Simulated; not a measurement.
The cost of calculations on Ag5Cu3I8

The system is a periodic cell of composition Ag5Cu3I8. A run at the r²SCAN level (64 atoms, 1×1×1 shifted k mesh) took 8.1 s, on one NVIDIA GB200 GPU and 8 threads of an Arm Neoverse V2. Every run below took under ten seconds.

Cell: 64 atoms, space group P1, edges of 12.504 Å, angles of 90°, 30.54 Å³ per atom. Single point with forces, populations and analysis of states, computed with an electronic-structure code. Settings: plane waves to 500 eV with PAW; a 1×1×1 shifted k mesh; no spin polarisation; symmetry off. r²SCAN took 8.1 s on one NVIDIA GB200 GPU and 8 threads of an Arm Neoverse V2. Result: gap 2.30 eV, largest force 0.088 eV/Å.

Starting cell: 64 atoms, space group P1, edges of 12.514 Å, angles of 90°, 30.62 Å³ per atom. Relaxation of the atoms and part of the cell, computed with an electronic-structure code. Further output: populations. Settings: plane waves to 420 eV with PAW; a 1×1×1 shifted k mesh; no spin polarisation; symmetry off. PBEsol took 8.8 s on one NVIDIA GB200 GPU and 8 threads of an Arm Neoverse V2. Result: relaxed volume 30.54 Å³/atom, gap 1.81 eV.

The r²SCAN run was launched with:
    dft run in.yaml --threads 8 --pin off --max-ram 118750MiB --runs-dir r --events-out ev --progress --plain --backend cuda --devices 0, --max-vram 170GiB

Each time is the wall time of a single run on a host shared with other jobs, which makes it rough. Other jobs may have used the GPU too. The times of the program are those of a development build of December 2026. Gaps are read on the k mesh, which can miss the band edges. The results hold for the settings shown, and need not be converged.
